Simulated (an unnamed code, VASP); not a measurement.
# How long does r²SCAN take for MgAl2S4?

The system is a periodic cell of composition MgAl2S4. A run at the r²SCAN level (28 atoms, 3×4×5 k mesh) needed 2.1 min in the unnamed code, on 1 thread of an Intel Xeon Platinum 8488C (Sapphire Rapids).

Cell: 28 atoms, space group Pnma, edges of 12.548, 7.232 and 5.917 Å, angles of 90°, 19.18 Å³ per atom. Single points with forces and stress, run with the unnamed code. Settings: no spin polarisation.

| Method | Basis | k mesh | Gap (eV) | Pressure (GPa) | Largest force (eV/Å) | Wall time | Hardware | Notes |
| --- | --- | --- | --- | --- | --- | --- | --- | --- |
| PBE | PAW, 420 eV | 2×4×4 | 3.10 | 1.8 | 0.183 | 60 s | 1 thread, Arm Neoverse V2 |  |
| r²SCAN | PAW, 500 eV | 3×4×5 | 3.57 | 0.2 | 0.044 | 2.1 min | 1 thread, Intel Xeon Platinum 8488C (Sapphire Rapids) | also populations and field gradients |

No ratio is drawn from the two times, since the runs differ in hardware and settings.

The cell is the same as above. Single point with forces, stress and field gradients, run with VASP 6.6.1. Settings: plane waves to 580 eV with PAW (Al, Mg, S); a 3×4×5 k mesh; no spin polarisation. r²SCAN result: gap 3.57 eV, pressure −0.1 GPa, largest force 0.034 eV/Å.

The r²SCAN (unnamed code) run was launched with `dft run input.yaml --threads 1 --pin off --max-ram 2560MiB --backend cpu --events-out ev --progress --plain --runs-dir out`.

Each time is the wall time of a single run on a host shared with other jobs, which makes it rough. The unnamed code was a development build of December 2026, and later builds may differ in speed. Gaps are read on the k mesh, which can miss the band edges. Results belong to these settings; their convergence is not shown here.
